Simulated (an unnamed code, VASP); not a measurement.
# B4Sb3N: results and run times by method

The system is a crystal of composition B4Sb3N. A run at the r²SCAN level (8 atoms, 6×6×6 k mesh) took 6.0 s in the unnamed code, on 4 threads of an Arm Neoverse V2.

Cell: 8 atoms, space group P-43m, edges of 4.880 Å, angles of 90°, 14.53 Å³ per atom. Single points with forces, stress and bands on a path, computed with the unnamed code. Settings: a 6×6×6 k mesh; no spin polarisation. Each one ran with 4 threads of an Arm Neoverse V2.
- PBE (plane waves to 420 eV with PAW): 5.8 s; no gap, pressure 1.2 GPa, largest force 0.222 eV/Å
- r²SCAN (plane waves to 500 eV with PAW; also fields on a grid): 6.0 s; no gap, pressure 0.0 GPa, largest force 0.001 eV/Å

No cost ratio is given, since the runs differ in settings.

Starting cell: 8 atoms, space group P-43m, edges of 4.894 Å, angles of 90°, 14.65 Å³ per atom. Relaxation of cell and atoms, run with VASP 6.6.1. Settings: plane waves to 660 eV with PAW (B, N, Sb); a 6×6×6 k mesh; no spin polarisation; r²SCAN. Result: relaxed volume 14.59 Å³/atom, no gap.

r²SCAN includes a first relaxation with PBE.

The r²SCAN (unnamed code) run was launched with `dft run input.yaml --threads 4 --pin off --max-ram 6451MiB --backend cpu --events-out ev --progress --plain --runs-dir out`.

Each time is the wall time of a single run on a shared host, where other jobs can slow it. The times of the unnamed code are those of a development build of December 2026. The results hold for the settings shown, and need not be converged.
